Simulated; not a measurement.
# The cost of calculations on SnSiH4OCl

SnSiH4OCl has 8 atoms, and is taken here as neutral and with spin multiplicity 2. A run at the r²SCAN-D4/def2-SVP level (96 basis functions) needed 2.4 s, on 2 threads of an Intel Xeon Platinum 8375C (Ice Lake). Every run below took under ten seconds.

Neighbour distances: Sn–Cl 2.38 Å, Sn–O 2.22 Å, Si–O 1.55 Å, Si–H 1.45 Å. No bond of normal length joins SnSiH2OCl, H and H, which come within 0.84 Å. Single points, computed with an electronic-structure code. Settings: unrestricted. Hardware for each run: 2 threads of an Intel Xeon Platinum 8375C (Ice Lake).
- r²SCAN-D4 (def2-SVP, 96 functions; no search from other starts; core potential): 2.4 s; energy −1041.32402 hartree
- HF (STO-3G, 54 functions): 3.6 s; energy −6779.58144 hartree

No ratio is drawn from the two times, since the runs differ in settings. ⟨S²⟩ of the unrestricted determinant reaches 1.26, against 0.75 for a pure spin state.

The r²SCAN-D4/def2-SVP run was launched with `dft run input.yaml --threads 2 --pin off --max-ram 4350MiB --events-out events.jsonl --progress --plain --runs-dir runs`.

Each time is the wall time of a single run on a host shared with other jobs, which makes it rough. The times of the program are those of a development build of December 2026. Unless noted, its times include a search for a lower state from other starts. The results hold for the settings shown, and need not be converged.
